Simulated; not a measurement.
# Timings for B27As27F: PBE, HSE06 and more

The system is a supercell of composition B27As27F with a charge of −1 per cell. A run at the HSE06 level (55 atoms, 1×1×1 shifted k mesh) took 36 s, on one NVIDIA H100 GPU and 2 threads of an AMD EPYC 7R13 (Zen 3).

Cell: 55 atoms, edges of 10.202 Å, angles of 60°, 13.65 Å³ per atom. Single points with forces, run with an electronic-structure code. Settings: no spin polarisation. Each one ran with one NVIDIA H100 GPU and 2 threads of an AMD EPYC 7R13 (Zen 3).

| Method | Basis | k mesh | Gap (eV) | Largest force (eV/Å) | Wall time |
| --- | --- | --- | --- | --- | --- |
| PBE | PAW (an earlier set), 420 eV | 2×2×2 shifted | 1.72 | 0.130 | 9.2 s |
| r²SCAN | PAW (an earlier set), 500 eV | 1×1×1 shifted | 1.93 | 0.087 | 7.5 s |
| HSE06 | PAW (an earlier set), 420 eV | 1×1×1 shifted | 2.53 | 0.191 | 36 s |

No ratio to PBE is drawn for r²SCAN or HSE06, since the runs differ in settings. At one k point in this cell, the results of HSE06 may be off.

Times are wall-clock times, each measured once on a shared host, where other jobs can slow it. Other jobs may have used the GPU too. The program was a development build of December 2026, and later builds may differ in speed. Gaps lie between the cell's highest filled and lowest empty level on the k mesh. The 1×1×1 mesh is coarse, and a denser one would cost more. Results belong to these settings; their convergence is not shown here.
